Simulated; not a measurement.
# CH2CuKOSi: results and run times by method

CH2CuKOSi has 7 atoms, and is taken here as neutral and with spin multiplicity 1. A run at the r²SCAN-D4/def2-SVP level (111 basis functions) needed 4.5 s, on 2 threads of an Arm Neoverse V1. Every run below took under ten seconds.

Neighbour distances include: K–Cu 2.97 Å, Cu–C 1.91 Å, K–Si 3.07 Å, K–O 2.28 Å. Single points, run with an electronic-structure code. Each run used 2 threads of an Arm Neoverse V1.
- r²SCAN-D4 (def2-SVP, 111 functions; no search from other starts): 4.5 s; energy −2643.84368 hartree
- HF (STO-3G, 52 functions): 3.3 s; energy −2611.36396 hartree

No cost ratio is given, since the runs differ in settings.

The r²SCAN-D4/def2-SVP run was launched with `dft run input.yaml --threads 2 --pin off --max-ram 4350MiB --events-out events.jsonl --progress --plain --runs-dir runs`.

Each time is the wall time of a single run on a shared host, where other jobs can slow it. The program was a development build of December 2026, and later builds may differ in speed. Unless noted, its times include a search for a lower state from other starts. Results belong to these settings; their convergence is not shown here.
